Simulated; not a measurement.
# Si52Sb: results and run times by method

The system is a supercell of composition Si52Sb with a charge of +1 per cell. A run at the HSE06 level (53 atoms, 1×1×1 shifted k mesh) finished in 64 s, on 8 threads of an Intel Xeon Platinum 8259CL (Cascade Lake), building on an earlier run. Every run below took under five minutes.

Cell: 53 atoms, edges of 11.603 Å, angles of 60°, 20.84 Å³ per atom. Single points with forces, computed with an electronic-structure code. Settings: no spin polarisation. Each run used 8 threads of an Intel Xeon Platinum 8259CL (Cascade Lake).
- PBE (plane waves to 420 eV with PAW (an earlier set); 2×2×2 shifted mesh; started from an earlier run; also populations and analysis of states): 10 s; gap 0.20 eV, largest force 0.015 eV/Å
- r²SCAN (plane waves to 500 eV with PAW (an earlier set); 2×2×2 shifted mesh): 31 s; gap 0.21 eV, largest force 0.221 eV/Å
- HSE06 (plane waves to 420 eV with PAW (an earlier set); 1×1×1 shifted mesh; started from an earlier run; also populations and analysis of states): 64 s; largest force 0.796 eV/Å

No ratio to PBE is drawn for r²SCAN or HSE06, since the runs differ in settings. At one k point in this cell, the results of HSE06 may be off.

The HSE06 run was launched with `dft run input.yaml --threads 8 --pin off --max-ram 18841MiB --backend cpu --events-out ev --progress --plain --runs-dir out`.

Each time is the wall time of a single run on a host shared with other jobs, which makes it rough. The times of the program are those of a development build of December 2026. Gaps lie between the cell's highest filled and lowest empty level on the k mesh. The results hold for the settings shown, and need not be converged.
